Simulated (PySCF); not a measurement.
# The cost of calculations on C4H10FSe

C4H10FSe (SMILES CC[Se+](C)CF) has 16 atoms, and is taken here with a charge of +1 and with spin multiplicity 1. An NMR calculation at the PBE0/pcSseg-1 level (176 basis functions) needed 29 s in PySCF, on 1 thread of an Arm Neoverse V2. Every run below took under a minute.

Neighbour distances: C–Se 1.94 to 1.99 Å, C–F 1.34 Å, C–C 1.51 Å, C–H 1.09 to 1.10 Å. NMR calculations, run with PySCF 2.14.0 (with in-house routines). Settings: density fitting.

| Method | Basis | Mean C shielding (ppm) | Mean H shielding (ppm) | HOMO–LUMO gap (eV) | Wall time | Hardware | Notes |
| --- | --- | --- | --- | --- | --- | --- | --- |
| B97-D | 3-21G (87 functions) | 165.2 | 29.69 | 6.57 | 5.2 s | 1 thread, Arm Neoverse V1 | continuum solvent, chloroform |
| PBE0 | pcSseg-1 (176 functions) | 144.1 | 28.21 | 8.53 | 29 s | 1 thread, Arm Neoverse V2 | also field gradients and fields on a grid |

No cost ratio is given, since the runs differ in hardware and settings.

Times are wall-clock times, each measured once on a host shared with other jobs, which makes it rough. The results hold for the settings shown, and need not be converged.
